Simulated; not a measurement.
# What HF and r²SCAN cost for GaSnHSO

GaSnHSO has 5 atoms, and is taken here as neutral and with spin multiplicity 3, which need not be its ground state. A run at the r²SCAN-D4/def2-SVP level (95 basis functions) needed 7.2 s, on 1 thread of an Arm Neoverse V1. Every run below took under a minute.

Neighbour distances include: Sn–S 2.51 Å, Sn–O 2.52 Å, Ga–S 2.38 Å, Ga–O 1.87 Å. Single points, run with an electronic-structure code. Settings: unrestricted. Hardware for each run: 1 thread of an Arm Neoverse V1.

| Method | Basis | Energy (hartree) | Wall time | Notes |
| --- | --- | --- | --- | --- |
| r²SCAN-D4 | def2-SVP (95 functions) | −2612.80993 | 7.2 s | no search from other starts; core potential |
| HF | STO-3G (60 functions) | −8331.91605 | 39 s |  |

No ratio is drawn from the two times, since the runs differ in settings. ⟨S²⟩ of the unrestricted determinant reaches 2.63, against 2.00 for a pure spin state.

The r²SCAN-D4/def2-SVP run was launched with `dft run input.yaml --threads 1 --pin off --max-ram 2610MiB --events-out events.jsonl --progress --plain --runs-dir runs`.

Times are wall-clock times, each measured once on a shared host, where other jobs can slow it. The times of the program are those of a development build of December 2026. Unless noted, its times include a search for a lower state from other starts. The results hold for the settings shown, and need not be converged.
